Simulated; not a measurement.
# What PBE and r²SCAN cost for NbWTlO6

The system is a crystal of composition NbWTlO6. A run at the r²SCAN level (18 atoms, 5×5×5 k mesh) finished in 2.6 min, on 1 thread of an Arm Neoverse V1. Every run below took under five minutes.

Cell: 18 atoms, space group Imma, edges of 7.448 Å, angles of 120.4°, 119.8° and 89.8°, 16.20 Å³ per atom. Single points with forces, stress, populations and field gradients, computed with an electronic-structure code. Settings: a 5×5×5 k mesh; no spin polarisation. Each run used 1 thread of an Arm Neoverse V1.
- PBE (plane waves to 420 eV with PAW): 78 s; gap 2.63 eV, pressure −4.4 GPa, largest force 0.444 eV/Å
- r²SCAN (plane waves to 500 eV with PAW): 2.6 min; gap 2.91 eV, pressure −8.5 GPa, largest force 0.705 eV/Å

No ratio is drawn from the two times, since the runs differ in settings.

The r²SCAN run was launched with `dft run input.yaml --threads 1 --pin off --max-ram 2560MiB --backend cpu --events-out ev --progress --plain --runs-dir out`.

Times are wall-clock times, each measured once on a host shared with other jobs, which makes it rough. The program was a development build of December 2026, and later builds may differ in speed. Gaps are read on the k mesh, which can miss the band edges. Results belong to these settings; their convergence is not shown here.
